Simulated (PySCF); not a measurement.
Timings for C5H14AlN: PBE and PBE0

C5H14AlN (SMILES C=CC[N+](C)(C)[AlH3-]) has 21 atoms, and is taken here as neutral and with spin multiplicity 1. An NMR calculation at the PBE0/pcSseg-1 level (196 basis functions) finished in 38 s in PySCF, on 1 thread of an Arm Neoverse V1. Every run below took under a minute.

Neighbour distances include: Al–N 2.08 Å, C–N 1.47 to 1.49 Å, C–C 1.33 to 1.50 Å, Al–H 1.61 Å. NMR calculations, computed with PySCF 2.14.0 (with in-house routines). Settings: pcSseg-1 (196 functions); density fitting. Each one ran with 1 thread of an Arm Neoverse V1.

Method  Mean C shielding (ppm)  Mean H shielding (ppm)  HOMO–LUMO gap (eV)  Wall time  Notes
PBE     96.3                    27.48                   4.43                49 s
PBE0    101.1                   27.62                   6.72                38 s       also field gradients

No ratio is drawn from the two times, since the runs differ in settings.

Times are wall-clock times, each measured once on a host shared with other jobs, which makes it rough. The results hold for the settings shown, and need not be converged.
